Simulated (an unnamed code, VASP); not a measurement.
# K7NbS6O24 at 2 levels of theory: results, times and hardware

The system is a periodic cell of composition K7NbS6O24. A run at the r²SCAN level (38 atoms, 3×3×3 k mesh) finished in 4.0 min in VASP, on one NVIDIA H100 GPU and 4 MPI ranks on an AMD EPYC 7R13 (Zen 3).

Starting cell: 38 atoms, space group R-3, edges of 9.251 Å, angles of 109.5°, 16.04 Å³ per atom. Relaxation of the atoms, run with the unnamed code. Further output: populations and field gradients. Settings: plane waves to 420 eV with PAW; a 3×3×3 k mesh; no spin polarisation; PBE. Result: gap 3.04 eV.

Cell: 38 atoms, space group R-3, edges of 9.251 Å, angles of 109.5°, 16.04 Å³ per atom. Single point with forces, stress and field gradients, computed with VASP 6.6.1. Settings: plane waves to 580 eV with PAW (K_sv, Nb_sv, O, S); a 3×3×3 k mesh; no spin polarisation. r²SCAN took 4.0 min on one NVIDIA H100 GPU and 4 MPI ranks on an AMD EPYC 7R13 (Zen 3). Result: gap 3.32 eV, pressure −2.4 GPa, largest force 0.990 eV/Å.

The forces show that the atoms are well away from equilibrium. The time of r²SCAN includes a first step with PBE, which took 1.7 min.

Each step of the r²SCAN run was launched with `mpirun -np 4 vasp_std > vasp.out`.

Each time is the wall time of a single run on a shared host, where other jobs can slow it. Other jobs may have used the GPU too. Gaps are read on the k mesh, which can miss the band edges. The results hold for the settings shown, and need not be converged.
